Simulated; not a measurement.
The cost of calculations on C6H6S

C6H6S (SMILES C=C1CC(=S)C1=C) has 13 atoms, and is taken here as neutral and with spin multiplicity 1. A run at the CCSD(T)/def2-SVP level (132 basis functions) finished in 18 s, on 4 threads of an Arm Neoverse V1.

Neighbour distances: C–S 1.63 Å, C–C 1.34 to 1.54 Å, C–H 1.10 to 1.11 Å. Single points, run with an electronic-structure code. Each run used 4 threads of an Arm Neoverse V1.

Method   Basis                       Energy (hartree)  Correlation energy (hartree)  Wall time  Notes
MP2      def2-TZVPP (312 functions)  −629.34900        −1.11865                      11 s       11 frozen orbitals
CCSD(T)  def2-SVP (132 functions)    −628.85496        −1.01319                      18 s       11 frozen orbitals

No cost ratio is given, since the runs differ in settings.

Another geometry was used too. Neighbour distances: C–S 1.62 Å, C–C 1.32 to 1.52 Å, C–H 1.08 to 1.09 Å. Single point, run with an electronic-structure code. Settings: def2-SVP (132 functions); no search from other starts. r²SCAN-D4 took 1.7 s on 4 threads of an Arm Neoverse V1. Result: energy −629.89158 hartree.

The CCSD(T)/def2-SVP run was launched with:
    dft run input.yaml --threads 4 --pin off --max-ram 7830MiB --events-out events.jsonl --progress --plain --runs-dir runs

Times are wall-clock times, each measured once on a shared host, where other jobs can slow it. The program was a development build of December 2026, and later builds may differ in speed. Unless noted, its times include a search for a lower state from other starts. Results belong to these settings; their convergence is not shown here.
